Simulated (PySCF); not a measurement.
# What KT3 and PBE0 cost for C5H13GaO2

C5H13GaO2 has 21 atoms, and is taken here as neutral and with spin multiplicity 1. An NMR calculation at the PBE0/pcSseg-1 level (225 basis functions) needed 85 s in PySCF, on 1 thread of an Arm Neoverse N1. Every run below took under five minutes.

Neighbour distances include: Ga–O 2.16 Å, C–O 1.37 to 1.44 Å, C–C 1.52 to 1.53 Å, Ga–H 1.58 to 1.59 Å. NMR calculations, run with PySCF 2.14.0 (with in-house routines). Settings: pcSseg-1 (225 functions); density fitting. Hardware for each run: 1 thread of an Arm Neoverse N1.
- KT3: 1.7 min; mean C shielding 124.2 ppm, mean H shielding 27.97 ppm, HOMO–LUMO gap 5.92 eV
- PBE0 (also field gradients): 85 s; mean C shielding 126.0 ppm, mean H shielding 27.91 ppm, HOMO–LUMO gap 7.91 eV

No ratio is drawn from the two times, since the runs differ in settings.

Times are wall-clock times, each measured once on a shared host, where other jobs can slow it. The results hold for the settings shown, and need not be converged.
